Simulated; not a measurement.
# Timings for C2H6BrSn: r²SCAN, CCSD(T) and more

C2H6BrSn (SMILES C[CH2][SnH+][Br]) has 10 atoms, and is taken here with a charge of +1 and with spin multiplicity 1. A run at the CCSD(T)/def2-SVP level (116 basis functions) took 21 s, on 2 threads of an Arm Neoverse V2.

Neighbour distances include: Sn–Br 2.44 Å, Sn–C 2.18 Å, C–C 1.52 Å, Sn–H 1.71 Å. Single points, run with an electronic-structure code. Settings: core potential. Hardware for each run: 2 threads of an Arm Neoverse V2.

| Method | Basis | Energy (hartree) | Correlation energy (hartree) | HOMO–LUMO gap (eV) | Wall time | Notes |
| --- | --- | --- | --- | --- | --- | --- |
| PBE0 | def2-TZVPD (241 functions) | −2867.66993 | – | 4.99 | 12 s | also forces |
| MP2 | def2-TZVPP (244 functions) | −2865.72832 | −0.92572 | – | 7.2 s | 15 frozen orbitals |
| CCSD(T) | def2-SVP (116 functions) | −2865.06220 | −0.67317 | – | 21 s | 15 frozen orbitals |

No ratio to PBE0/def2-TZVPD is drawn for MP2/def2-TZVPP or CCSD(T)/def2-SVP, since the runs differ in settings.

Another geometry was used too. Neighbour distances include: Sn–Br 2.48 Å, Sn–C 2.41 Å, C–C 1.48 Å, Sn–H 1.88 Å. Single point, run with an electronic-structure code. Settings: def2-SVP (116 functions); no search from other starts; core potential. r²SCAN-D4 took 2.2 s on 2 threads of an Arm Neoverse V2. Result: energy −2867.65873 hartree.

The CCSD(T)/def2-SVP run was launched with `dft run input.yaml --threads 2 --pin off --max-ram 4350MiB --events-out events.jsonl --progress --plain --runs-dir runs`.

Times are wall-clock times, each measured once on a shared host, where other jobs can slow it. The program was a development build of December 2026, and later builds may differ in speed. Unless noted, its times include a search for a lower state from other starts. The results hold for the settings shown, and need not be converged.
